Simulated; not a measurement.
# How long does r²SCAN take for C2H5FGa?

C2H5FGa (SMILES [CH2]C.[F][Ga]) has 9 atoms, and is taken here as neutral and with spin multiplicity 2. A run at the r²SCAN-D4/def2-SVP level (99 basis functions) took 3.3 s, on 2 threads of an Arm Neoverse V1. Every run below took under ten seconds.

Neighbour distances: Ga–F 1.81 Å, C–C 1.47 Å, C–H 1.07 to 1.10 Å. No bond of normal length joins C2H5 and GaF, which come within 2.83 Å. Single points, run with an electronic-structure code. Settings: unrestricted. Each run used 2 threads of an Arm Neoverse V1.

| Method | Basis | Energy (hartree) | Wall time | Notes |
| --- | --- | --- | --- | --- |
| r²SCAN-D4 | def2-SVP (99 functions) | −2103.41636 | 3.3 s | no search from other starts |
| HF | STO-3G (38 functions) | −2076.65554 | 4.5 s |  |

No cost ratio is given, since the runs differ in settings. ⟨S²⟩ of the unrestricted determinant reaches 1.77, against 0.75 for a pure spin state.

The r²SCAN-D4/def2-SVP run was launched with `dft run input.yaml --threads 2 --pin off --max-ram 4350MiB --events-out events.jsonl --progress --plain --runs-dir runs`.

Times are wall-clock times, each measured once on a shared host, where other jobs can slow it. The program was a development build of December 2026, and later builds may differ in speed. Unless noted, its times include a search for a lower state from other starts. Results belong to these settings; their convergence is not shown here.
